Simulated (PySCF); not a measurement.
# C6H12Si: results and run times by method

C6H12Si (SMILES C1C[SiH](C2CC2)C1) has 19 atoms, and is taken here as neutral and with spin multiplicity 1. An NMR calculation at the PBE0/pcSseg-1 level (186 basis functions) needed 48 s in PySCF, on 1 thread of an AMD EPYC 7R13 (Zen 3).

Neighbour distances: Si–C 1.88 to 1.91 Å, C–C 1.49 to 1.54 Å, Si–H 1.47 Å, C–H 1.08 to 1.09 Å. NMR calculations with field gradients, computed with PySCF 2.14.0 (with in-house routines). Settings: density fitting. Hardware for each run: 1 thread of an AMD EPYC 7R13 (Zen 3).

| Method | Basis | Mean C shielding (ppm) | Mean H shielding (ppm) | HOMO–LUMO gap (eV) | Wall time | Notes |
| --- | --- | --- | --- | --- | --- | --- |
| OPBE | def2-SVP (162 functions) | 186.6 | 30.43 | 6.76 | 29 s | continuum solvent, tetrahydrofuran |
| PBE0 | pcSseg-1 (186 functions) | 177.6 | 30.36 | 8.45 | 48 s | also fields on a grid |

No ratio is drawn from the two times, since the runs differ in settings.

Times are wall-clock times, each measured once on a shared host, where other jobs can slow it. The results hold for the settings shown, and need not be converged.
